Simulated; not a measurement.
# The cost of calculations on GaSiHOCl

GaSiHOCl (SMILES Cl[SiH+][O][Ga]) has 5 atoms, and is taken here with a charge of +1 and with spin multiplicity 3, which need not be its ground state. A run at the PBE0/def2-TZVPD level (192 basis functions) needed 30 s, on 2 threads of an Intel Xeon Platinum 8259CL (Cascade Lake).

Neighbour distances: Ga–O 2.01 Å, Si–Cl 1.98 Å, Si–O 1.56 Å, Si–H 1.47 Å. Single point, run with an electronic-structure code. Settings: def2-TZVPD (192 functions); unrestricted. PBE0 took 30 s on 2 threads of an Intel Xeon Platinum 8259CL (Cascade Lake). Result: energy −2749.52446 hartree.

Another geometry was used too. Neighbour distances: Ga–O 2.11 Å, Si–Cl 1.94 Å, Si–O 1.55 Å, Si–H 1.44 Å. Single point, computed with an electronic-structure code. Settings: def2-SVP (87 functions); unrestricted; no search from other starts. r²SCAN-D4 took 2.3 s on 2 threads of an Intel Xeon Platinum 8259CL (Cascade Lake). Result: energy −2749.41809 hartree.

The PBE0/def2-TZVPD run was launched with `dft run input.yaml --threads 2 --pin off --max-ram 4350MiB --events-out events.jsonl --progress --plain --runs-dir runs`.

Times are wall-clock times, each measured once on a host shared with other jobs, which makes it rough. The program was a development build of December 2026, and later builds may differ in speed. Unless noted, its times include a search for a lower state from other starts. Results belong to these settings; their convergence is not shown here.
